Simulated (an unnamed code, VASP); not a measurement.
# How long does r²SCANh take for SnSi15C15?

The system is a supercell of composition SnSi15C15 with a charge of +2 per cell. A run at the r²SCANh level (31 atoms, 1×1×1 k mesh) needed 6.3 min in VASP, with 1 MPI rank on an Intel Xeon.

Cell: 31 atoms, edges of 6.188, 6.188 and 10.129 Å, angles of 90°, 90° and 120°, 10.83 Å³ per atom. Single points with forces, computed with the unnamed code. Settings: no spin polarisation. Each one ran with one NVIDIA H100 GPU and 2 threads of an AMD EPYC 7R13 (Zen 3).
- LDA (plane waves to 420 eV with PAW (an earlier set); 1×1×1 shifted mesh): gap 1.77 eV, largest force 0.308 eV/Å
- PBE (plane waves to 420 eV with PAW (an earlier set); 2×2×2 shifted mesh): gap 1.40 eV, largest force 0.558 eV/Å
- r²SCAN (plane waves to 500 eV with PAW (an earlier set); 1×1×1 shifted mesh): gap 2.07 eV, largest force 0.156 eV/Å

No ratio to PBE is drawn for r²SCAN, since the runs differ in settings.

Cell: 31 atoms, edges of 6.188, 6.188 and 10.129 Å, angles of 90°, 90° and 120°, 10.83 Å³ per atom. Its atoms' positions may differ from those above. Single points with forces and stress, computed with VASP 6.6.1. Settings: a 1×1×1 k mesh; no spin polarisation. Each run used 1 MPI rank on an Intel Xeon.
- PBE (plane waves to 520 eV with PAW (C, Si, Sn_d)): 60 s; largest force 0.016 eV/Å
- r²SCANh (plane waves to 580 eV with PAW (C, Si, Sn_d); PRECFOCK = Fast): 6.3 min; largest force 0.248 eV/Å

No cost ratio is given, since the runs differ in settings. The time of r²SCANh includes a first step with PBE, which took 65 s.

Each step of the r²SCANh run was launched with `mpirun -np 1 vasp_gam > vasp.out`.

Times are wall-clock times, each measured once on a host shared with other jobs, which makes it rough. Gaps lie between the cell's highest filled and lowest empty level on the k mesh. The 1×1×1 mesh is coarse, and a denser one would cost more. The results hold for the settings shown, and need not be converged.
